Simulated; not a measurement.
# The cost of calculations on CH12BGaGeSi2

CH12BGaGeSi2 has 18 atoms, and is taken here with a charge of +1 and with spin multiplicity 2. A run at the PBE0-DH/aug-pcseg-2 level (586 basis functions) finished in 90 s, on one NVIDIA H100 GPU and 2 threads of an AMD EPYC 7R13 (Zen 3).

Neighbour distances include: Ge–C 1.95 Å, Ga–C 2.06 Å, Ga–B 2.56 Å, Si–Si 2.35 Å. Single point with forces, computed with an electronic-structure code. Settings: def2-SVPD (260 functions); unrestricted. ωB97X-V took 5.4 min on 2 threads of an AMD EPYC 7R13 (Zen 3). Result: energy −4649.42789 hartree.

Another geometry was used too. Neighbour distances include: Ge–C 1.88 Å, Ga–C 2.19 Å, Si–Si 2.68 Å, B–Si 2.37 Å. No bond of normal length joins CH11BGaGeSi2 and H, which come within 2.01 Å. The geometry need not be a minimum. Single point with forces, run with an electronic-structure code. Settings: aug-pcseg-2 (586 functions); unrestricted. PBE0-DH (30 frozen orbitals) took 90 s on one NVIDIA H100 GPU and 2 threads of an AMD EPYC 7R13 (Zen 3). Result: energy −4649.29611 hartree.

The PBE0-DH/aug-pcseg-2 run was launched with `dft run in.yaml --threads 2 --pin off --events-out ev --progress --plain --max-ram 32768MiB --backend cuda --devices 0, --max-vram 18GiB`.

Times are wall-clock times, each measured once on a host shared with other jobs, which makes it rough. Other jobs may have used the GPU too. The times of the program are those of a development build of December 2026. Unless noted, its times include a search for a lower state from other starts. The results hold for the settings shown, and need not be converged.
